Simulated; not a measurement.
# Timings for CBrClSi: PBE, CCSD(T) and more

CBrClSi has 4 atoms, and is taken here as neutral and with spin multiplicity 1. A run at the CCSD(T)/def2-TZVPP level (163 basis functions) needed 2.2 min, on 2 threads of an Intel Xeon Platinum 8259CL (Cascade Lake). Every run below took under five minutes.

Neighbour distances: Si–Br 2.24 Å, Si–Cl 2.28 Å, C–Cl 1.65 Å. Single points, computed with an electronic-structure code. Settings: def2-TZVPP (163 functions). Each one ran with 2 threads of an Intel Xeon Platinum 8259CL (Cascade Lake).

| Method | Energy (hartree) | Correlation energy (hartree) | HOMO–LUMO gap (eV) | Wall time | Notes |
| --- | --- | --- | --- | --- | --- |
| PBE-D4 | −3361.02389 | – | – | 7.0 s |  |
| r²SCAN-D4 | −3361.67778 | – | – | 11 s |  |
| B3LYP-D4 | −3361.83819 | – | – | 4.2 s |  |
| PBE0-D4 | −3361.14964 | – | 1.89 | 5.5 s |  |
| ωB97M-V | −3361.56106 | – | – | 22 s |  |
| CCSD(T) | −3359.30255 | −0.81174 | – | 2.2 min | 20 frozen orbitals |

On like hardware and at like settings, r²SCAN-D4 took about 1.5 times as long as PBE-D4, ωB97M-V about 3.1 times and CCSD(T) about 19 times. The T1 diagnostic reaches 0.051, so coupled cluster is less dependable here than usual.

The CCSD(T) run was launched with `dft run in.yaml --threads 2 --pin off --events-out ev --progress --plain --max-ram 4352MiB`.

Times are wall-clock times, each measured once on a host shared with other jobs, which makes it rough. The program was a development build of December 2026, and later builds may differ in speed. Unless noted, its times include a search for a lower state from other starts. Results belong to these settings; their convergence is not shown here.
